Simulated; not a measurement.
# What PBE and CCSD(T) cost for AlCl2

AlCl2 has 3 atoms, and is taken here with a charge of +1 and with spin multiplicity 3, which need not be its ground state. A run at the CCSD(T)/def2-QZVPP level (210 basis functions) took 12 min, on 4 threads of an Arm Neoverse V2.

Neighbour distances: Al–Cl 2.10 Å. Single points, run with an electronic-structure code. Settings: unrestricted.

| Method | Basis | Energy (hartree) | Correlation energy (hartree) | Wall time | Hardware | Notes |
| --- | --- | --- | --- | --- | --- | --- |
| LDA | cc-pVDZ (54 functions) | −1158.48263 | – | 1.7 s | 1 thread, Intel Xeon 6975P-C (Granite Rapids) |  |
| PBE | cc-pVDZ (54 functions) | −1162.00940 | – | 3.6 s | 1 thread, Intel Xeon 6975P-C (Granite Rapids) |  |
| r²SCAN | cc-pVDZ (54 functions) | −1162.43125 | – | 13 s | 1 thread, Intel Xeon 6975P-C (Granite Rapids) |  |
| HF | cc-pVDZ (54 functions) | −1160.63775 | – | 1.7 s | 1 thread, Intel Xeon 6975P-C (Granite Rapids) |  |
| B3LYP | cc-pVDZ (54 functions) | −1162.56115 | – | 3.3 s | 1 thread, Intel Xeon 6975P-C (Granite Rapids) |  |
| PBE0 | cc-pVDZ (54 functions) | −1162.09540 | – | 2.2 s | 1 thread, Intel Xeon 6975P-C (Granite Rapids) |  |
| ωB97M-V | cc-pVDZ (54 functions) | −1162.44149 | – | 8.0 s | 1 thread, Intel Xeon 6975P-C (Granite Rapids) |  |
| B2PLYP | cc-pVDZ (54 functions) | −1162.10090 | – | 3.8 s | 1 thread, Intel Xeon 6975P-C (Granite Rapids) | 15 frozen orbitals |
| RPA@PBE | cc-pVDZ (54 functions) | −1161.12756 | −0.53641 | 6.5 s | 1 thread, Intel Xeon 6975P-C (Granite Rapids) | 15 frozen orbitals |
| CCSD(T) | def2-TZVPP (126 functions) | −1161.11424 | −0.44459 | 21 s | 1 × NVIDIA H100 + 2 threads, AMD EPYC 7R13 (Zen 3) | 15 frozen orbitals |
| CCSD(T) | def2-QZVPP (210 functions) | −1161.18740 | −0.48474 | 12 min | 4 threads, Arm Neoverse V2 | 15 frozen orbitals |

No ratio to PBE/cc-pVDZ is drawn for the higher levels, because of different hardware or settings or searches for a lower state. The T1 diagnostic reaches 0.047, so coupled cluster is less dependable here than usual.

The CCSD(T)/def2-QZVPP run was launched with `dft run in.yaml --threads 4 --pin off --events-out ev --progress --plain --max-ram 9574MiB`.

Each time is the wall time of a single run on a host shared with other jobs, which makes it rough. Other jobs may have used the GPU too. The program was a development build of December 2026, and later builds may differ in speed. Unless noted, its times include a search for a lower state from other starts. Results belong to these settings; their convergence is not shown here.
